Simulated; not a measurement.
# B6H4Cl2 at 3 levels of theory: results, times and hardware

B6H4Cl2 has 12 atoms, and is taken here with a charge of −1 and with spin multiplicity 2. A run at the PBE0-D4/def2-TZVPD level (350 basis functions) needed 1.7 min, on 4 threads of an Intel Xeon at 2.7 GHz. Every run below took under five minutes.

Neighbour distances: B–Cl 1.89 Å, B–B 1.71 to 1.75 Å, B–H 1.22 Å. Single points, run with an electronic-structure code. Settings: def2-TZVPD (350 functions); unrestricted; no search from other starts. Hardware for each run: 4 threads of an Intel Xeon at 2.7 GHz.

| Method | Energy (hartree) | Wall time | Notes |
| --- | --- | --- | --- |
| LDA | −1067.48406 | 15 s | started from an earlier run |
| PBE-D4 | −1071.53073 | 25 s | started from an earlier run |
| PBE0-D4 | −1071.63700 | 1.7 min |  |

No ratio to PBE-D4 is drawn for PBE0-D4, since the runs differ in settings.

The PBE0-D4 run was launched with `dft run in.yaml --threads 4 --pin off --events-out ev --progress --plain --max-ram 4787MiB`.

Each time is the wall time of a single run on a shared host, where other jobs can slow it. The program was a development build of December 2026, and later builds may differ in speed. Results belong to these settings; their convergence is not shown here.
